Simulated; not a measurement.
# What PBE and CCSD(T) cost for CF2NSi

CF2NSi has 5 atoms, and is taken here with a charge of −1 and with spin multiplicity 1. A run at the CCSD(T)/def2-SVP level (74 basis functions) finished in 2.1 s, on 1 thread of an Arm Neoverse V2.

Neighbour distances: Si–F 1.69 Å, Si–C 2.01 Å, C–N 1.17 Å. Single points, run with an electronic-structure code. Settings: def2-SVP (74 functions). Each run used 1 thread of an Arm Neoverse V2.

| Method | Energy (hartree) | Correlation energy (hartree) | Wall time | Notes |
| --- | --- | --- | --- | --- |
| PBE | −581.41147 | – | 1.1 s |  |
| SVWN5 | −578.65917 | – | 0.66 s |  |
| r²SCAN | −581.69320 | – | 2.5 s |  |
| HF | −579.93600 | – | 0.44 s |  |
| B3LYP | −581.87480 | – | 1.4 s |  |
| PBE0-D4 | −581.43897 | – | 1.4 s |  |
| ωB97M-V | −581.77318 | – | 6.9 s |  |
| B2PLYP | −581.50194 | – | 2.3 s | 9 frozen orbitals |
| MP2 | −580.66800 | −0.73200 | 0.64 s | 9 frozen orbitals |
| RPA@PBE | −580.97697 | −1.08783 | 1.9 s | 9 frozen orbitals |
| CCSD(T) | −580.70453 | −0.76854 | 2.1 s | 9 frozen orbitals |

On like hardware and at like settings, ωB97M-V took about 6.1 times as long as PBE, B2PLYP about 2.1 times and RPA@PBE about 1.7 times. No ratio to PBE is drawn for MP2 or CCSD(T), because of different settings or a very short run. MP2 gives 95 % of the correlation energy of CCSD(T).

The CCSD(T) run was launched with `dft run input.yaml --threads 1 --pin off --max-ram 3480MiB --events-out events.jsonl --progress --plain --runs-dir runs`.

Times are wall-clock times, each measured once on a host shared with other jobs, which makes it rough. The times of the program are those of a development build of December 2026. Unless noted, its times include a search for a lower state from other starts. The results hold for the settings shown, and need not be converged.
